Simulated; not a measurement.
# C2H2LiO at 2 levels of theory: results, times and hardware

C2H2LiO has 6 atoms, and is taken here with a charge of +1 and with spin multiplicity 1. A run at the r²SCAN-D4/def2-SVP level (61 basis functions) finished in 2.0 s, on 2 threads of an Intel Xeon at 2.5 GHz (Skylake/Cascade Lake). Every run below took under ten seconds.

Neighbour distances include: C–O 1.34 Å, C–C 1.19 Å, Li–O 1.77 Å, Li–C 2.43 Å. Single points, computed with an electronic-structure code. Each one ran with 2 threads of an Intel Xeon at 2.5 GHz (Skylake/Cascade Lake).
- r²SCAN-D4 (def2-SVP, 61 functions; no search from other starts): 2.0 s; energy −159.65205 hartree
- HF (STO-3G, 22 functions): 0.53 s; energy −156.92540 hartree

No cost ratio is given, since the runs differ in settings.

The r²SCAN-D4/def2-SVP run was launched with `dft run input.yaml --threads 2 --pin off --max-ram 4350MiB --events-out events.jsonl --progress --plain --runs-dir runs`.

Times are wall-clock times, each measured once on a shared host, where other jobs can slow it. The times of the program are those of a development build of December 2026. Unless noted, its times include a search for a lower state from other starts. The results hold for the settings shown, and need not be converged.
